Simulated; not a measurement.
# The cost of calculations on C2H3Si

C2H3Si has 6 atoms, and is taken here as neutral and with spin multiplicity 2. A run at the CCSD(T)/def2-TZVPP level (146 basis functions) took 53 s, on 2 threads of an Arm Neoverse V1. Every run below took under a minute.

Neighbour distances: Si–C 1.83 to 1.84 Å, C–C 1.26 Å, Si–H 1.50 Å, H–H 0.75 Å. No bond of normal length joins C2HSi and H2, which come within 2.52 Å. Single points, run with an electronic-structure code. Settings: def2-TZVPP (146 functions); unrestricted. Each one ran with 2 threads of an Arm Neoverse V1.

| Method | Energy (hartree) | Correlation energy (hartree) | Wall time | Notes |
| --- | --- | --- | --- | --- |
| PBE-D4 | −367.04854 | – | 3.2 s |  |
| r²SCAN-D4 | −367.22320 | – | 7.5 s |  |
| B3LYP-D4 | −367.32906 | – | 4.4 s |  |
| PBE0-D4 | −367.07514 | – | 4.6 s |  |
| ωB97M-V | −367.24315 | – | 11 s |  |
| CCSD(T) | −366.67642 | −0.46223 | 53 s | 7 frozen orbitals |

No ratio to PBE-D4 is drawn for the higher levels, because of different settings or searches for a lower state.

The CCSD(T) run was launched with `dft run in.yaml --threads 2 --pin off --events-out ev --progress --plain --max-ram 4352MiB`.

Times are wall-clock times, each measured once on a shared host, where other jobs can slow it. The times of the program are those of a development build of December 2026. Unless noted, its times include a search for a lower state from other starts. Results belong to these settings; their convergence is not shown here.
